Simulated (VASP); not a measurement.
# Tc at 3 levels of theory: results, times and hardware

The system is a crystal of composition Tc. A relaxation of cell and atoms at the r²SCAN level (1 atom, 8×8×8 k mesh) needed 45 s in VASP, with 1 MPI rank on an Intel Xeon Platinum 8259CL (Cascade Lake). Every run below took under a minute.

Starting cell: 1 atom, space group Pm-3m, edges of 2.510 Å, angles of 90°, 15.81 Å³ per atom. Relaxations of cell and atoms, run with VASP 6.6.1. Settings: no spin polarisation.

| Method | Basis | k mesh | Relaxed volume (Å³/atom) | Gap (eV) | Wall time | Hardware |
| --- | --- | --- | --- | --- | --- | --- |
| LDA | PAW (Tc_pv), 600 eV | 17×17×17 | 15.42 | none | 26 s | 1 MPI rank, Intel Xeon Platinum 8488C (Sapphire Rapids) |
| PBE | PAW (Tc_pv), 500 eV | 17×17×17 | 16.22 | none | 23 s | 1 MPI rank, Intel Xeon |
| r²SCAN | PAW (Tc_pv), 600 eV | 8×8×8 | 16.01 | none | 45 s | 1 MPI rank, Intel Xeon Platinum 8259CL (Cascade Lake) |

No ratio to PBE is drawn for r²SCAN, since the runs differ in hardware and settings. The time of r²SCAN includes a first step with PBE, which took 3.5 s.

Each step of the r²SCAN run was launched with `mpirun -np 1 vasp_std > vasp.out`.

Each time is the wall time of a single run on a shared host, where other jobs can slow it. Results belong to these settings; their convergence is not shown here.
